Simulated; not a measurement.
CH4Cl2OTi: results and run times by method

CH4Cl2OTi (SMILES [CH3][Ti]([OH])([Cl])[Cl]) has 9 atoms, and is taken here as neutral and with spin multiplicity 1. A run at the CCSD(T)/def2-TZVPP level (266 basis functions) took 3.2 min, on 4 threads of an Intel Xeon Platinum 8488C (Sapphire Rapids). Every run below took under five minutes.

Neighbour distances include: Ti–Cl 2.20 Å, Ti–O 1.75 Å, Ti–C 2.03 Å, O–H 0.96 Å. Single points, computed with an electronic-structure code. Hardware for each run: 4 threads of an Intel Xeon Platinum 8488C (Sapphire Rapids).

Method      Basis                       Energy (hartree)  Correlation energy (hartree)  HOMO–LUMO gap (eV)  Dipole (D)  Wall time  Notes
LDA         def2-TZVPP (266 functions)  −1879.97331       –                             3.35                –           1.3 s
BLYP-D4     def2-TZVPP (266 functions)  −1885.90627       –                             3.46                –           2.2 s
B97M-V      def2-TZVPP (266 functions)  −1885.42035       –                             4.07                –           7.5 s
r²SCAN-D4   def2-TZVPP (266 functions)  −1885.75051       –                             3.91                2.39        4.3 s      also forces
HSE06-D4    def2-TZVPP (266 functions)  −1885.22370       –                             5.21                –           3.9 s
PBE0-D4     def2-TZVPP (266 functions)  −1885.25352       –                             6.00                –           3.4 s
r²SCANh-D4  def2-TZVPP (266 functions)  −1885.72285       –                             4.86                –           5.0 s
PBE-QIDH    def2-TZVPP (266 functions)  −1884.94921       –                             –                   –           7.0 s      17 frozen orbitals
MP2         def2-QZVPP (467 functions)  −1884.11416       −1.34154                      –                   –           21 s       17 frozen orbitals
RPA@PBE     def2-TZVPP (266 functions)  −1884.58212       −1.96651                      –                   –           4.3 s      17 frozen orbitals
CCSD(T)     def2-TZVPP (266 functions)  −1884.06425       −1.33765                      –                   –           3.2 min    17 frozen orbitals

On like hardware and at like settings, PBE-QIDH/def2-TZVPP took about 5.4 times as long as LDA/def2-TZVPP, RPA@PBE/def2-TZVPP about 3.3 times and CCSD(T)/def2-TZVPP about 150 times. No ratio to LDA/def2-TZVPP is drawn for r²SCAN-D4/def2-TZVPP or MP2/def2-QZVPP, since the runs differ in settings.

The CCSD(T)/def2-TZVPP run was launched with:
    dft run in.yaml --threads 4 --pin off --events-out ev --progress --plain --max-ram 10444MiB

Each time is the wall time of a single run on a shared host, where other jobs can slow it. The times of the program are those of a development build of December 2026. Unless noted, its times include a search for a lower state from other starts. The results hold for the settings shown, and need not be converged.
